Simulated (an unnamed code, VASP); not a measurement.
# Tl3As3Te: results and run times by method

The system is a crystal of composition Tl3As3Te. A relaxation of cell and atoms at the r²SCAN+rVV10 level (7 atoms, 4×4×4 k mesh) took 1.8 min in the unnamed code, on 4 threads of an Arm Neoverse V1.

Starting cell: 7 atoms, space group R3m, edges of 5.828 Å, angles of 102.9°, 25.75 Å³ per atom. Relaxation of cell and atoms, computed with the unnamed code. Further output: fields on a grid. Settings: plane waves to 500 eV with PAW; a 4×4×4 k mesh; no spin polarisation. r²SCAN+rVV10 took 1.8 min on 4 threads of an Arm Neoverse V1. Result: relaxed volume 27.14 Å³/atom, no gap.

The cell is the same as at the start above. Single point with forces and stress, run with VASP 6.6.1. Settings: plane waves to 500 eV with PAW (As, Te, Tl_d); a 4×4×4 k mesh; no spin polarisation; PBEsol. Result: no gap, pressure 0.1 GPa, largest force 0.025 eV/Å.

The r²SCAN+rVV10 run was launched with `dft run input.yaml --threads 4 --pin off --max-ram 4608MiB --backend cpu --events-out ev --progress --plain --runs-dir out`.

Each time is the wall time of a single run on a host shared with other jobs, which makes it rough. The times of the unnamed code are those of a development build of December 2026. The results hold for the settings shown, and need not be converged.
